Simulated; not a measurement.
# What BLYP and CCSD(T) cost for C2H6AlNSe

C2H6AlNSe (SMILES [NH2][AlH][CH2]C=[Se]) has 11 atoms, and is taken here as neutral and with spin multiplicity 1. A run at the CCSD(T)/def2-TZVPP level (267 basis functions) took 8.7 min, on 4 threads of an Arm Neoverse N1. Every run below took under ten minutes.

Neighbour distances include: C–Se 1.77 Å, Al–N 1.76 Å, Al–C 2.00 Å, C–C 1.44 Å. Single points, computed with an electronic-structure code. Each run used 4 threads of an Arm Neoverse N1.

| Method | Basis | Energy (hartree) | Correlation energy (hartree) | HOMO–LUMO gap (eV) | Dipole (D) | Wall time | Notes |
| --- | --- | --- | --- | --- | --- | --- | --- |
| BLYP-D4 | def2-TZVPP (267 functions) | −2778.64305 | – | 1.94 | – | 4.8 s |  |
| revPBE-D4 | def2-TZVPP (267 functions) | −2778.37266 | – | 1.97 | – | 4.8 s |  |
| B97M-V | def2-TZVPP (267 functions) | −2778.13885 | – | 2.43 | – | 22 s |  |
| r²SCAN-D4 | def2-TZVPP (267 functions) | −2778.52437 | – | 2.26 | 3.07 | 12 s | also forces |
| HSE06-D4 | def2-TZVPP (267 functions) | −2778.07258 | – | 3.11 | – | 9.0 s |  |
| LC-ωPBE | def2-TZVPP (267 functions) | −2778.12837 | – | 8.60 | – | 6.5 s |  |
| PBE0-D4 | def2-TZVPP (267 functions) | −2778.08352 | – | 3.89 | – | 8.0 s |  |
| PBE-QIDH | def2-TZVPP (267 functions) | −2777.65020 | – | – | – | 17 s | 17 frozen orbitals |
| MP2 | def2-QZVPP (510 functions) | −2776.81889 | −1.24255 | – | – | 76 s | 17 frozen orbitals |
| RPA@PBE | def2-TZVPP (267 functions) | −2776.89824 | −1.44636 | – | – | 17 s | 17 frozen orbitals |
| CCSD(T) | def2-TZVPP (267 functions) | −2776.48638 | −0.97097 | – | – | 8.7 min | 17 frozen orbitals |

With matching settings and hardware, PBE-QIDH/def2-TZVPP took about 3.5 times as long as BLYP-D4/def2-TZVPP, RPA@PBE/def2-TZVPP about 3.5 times and CCSD(T)/def2-TZVPP about 110 times. No ratio to BLYP-D4/def2-TZVPP is drawn for r²SCAN-D4/def2-TZVPP or MP2/def2-QZVPP, since the runs differ in settings.

Each time is the wall time of a single run on a shared host, where other jobs can slow it. The times of the program are those of a development build of December 2026. Unless noted, its times include a search for a lower state from other starts. The results hold for the settings shown, and need not be converged.
